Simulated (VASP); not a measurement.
# The cost of calculations on Li3ScF6

The system is a crystal of composition Li3ScF6. A run at the r²SCAN level (10 atoms, 4×4×4 k mesh) took 6.3 min in VASP, with 1 MPI rank on an Intel Xeon. Every run below took under ten minutes.

Cell: 10 atoms, space group Fm-3m, edges of 5.617 Å, angles of 60°, 12.53 Å³ per atom. Single points with forces and stress, run with VASP 6.6.1. Settings: no spin polarisation.
- PBEsol (plane waves to 520 eV with PAW (F, Li_sv, Sc_sv); 3×3×3 mesh): 45 s with 1 MPI rank on an Intel Xeon Platinum 8259CL (Cascade Lake); gap 5.87 eV, largest force 0.134 eV/Å
- r²SCAN (plane waves to 830 eV with PAW (F, Li_sv, Sc_sv); 4×4×4 mesh): 6.3 min with 1 MPI rank on an Intel Xeon; gap 6.80 eV, pressure −2.4 GPa, largest force 0.005 eV/Å

No cost ratio is given, since the runs differ in hardware and settings. The time of r²SCAN includes a first step with PBE, which took 2.1 min.

Each step of the r²SCAN run was launched with `mpirun -np 1 vasp_std > vasp.out`.

Times are wall-clock times, each measured once on a shared host, where other jobs can slow it. Gaps are read on the k mesh, which can miss the band edges. Results belong to these settings; their convergence is not shown here.
